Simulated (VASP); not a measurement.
# Ni3BSb at 2 levels of theory: results, times and hardware

The system is a crystal of composition Ni3BSb. A run at the r²SCAN level (5 atoms, 10×10×10 k mesh) needed 12 min in VASP, with 1 MPI rank on an AMD EPYC (Zen 5).

Cell: 5 atoms, space group Pm-3m, edges of 3.956 Å, angles of 90°, 12.38 Å³ per atom. Single points with populations, run with VASP 6.6.1. Settings: a 10×10×10 k mesh; spin-polarised.

| Method | Basis | Gap (eV) | Pressure (GPa) | Wall time | Hardware | Notes |
| --- | --- | --- | --- | --- | --- | --- |
| PBE | PAW (B, Ni, Sb), 600 eV | none | −0.1 | 3.8 min | 1 MPI rank, Intel Xeon | also fields on a grid |
| r²SCAN | PAW (B, Ni, Sb), 660 eV | none | −5.0 | 12 min | 1 MPI rank, AMD EPYC (Zen 5) |  |

No cost ratio is given, since the runs differ in hardware and settings. The time of r²SCAN includes a first step with PBE, which took 3.1 min.

Each step of the r²SCAN run was launched with `mpirun -np 1 vasp_std > vasp.out`.

Each time is the wall time of a single run on a shared host, where other jobs can slow it. Some runs may not have reached the lowest state. The results hold for the settings shown, and need not be converged.
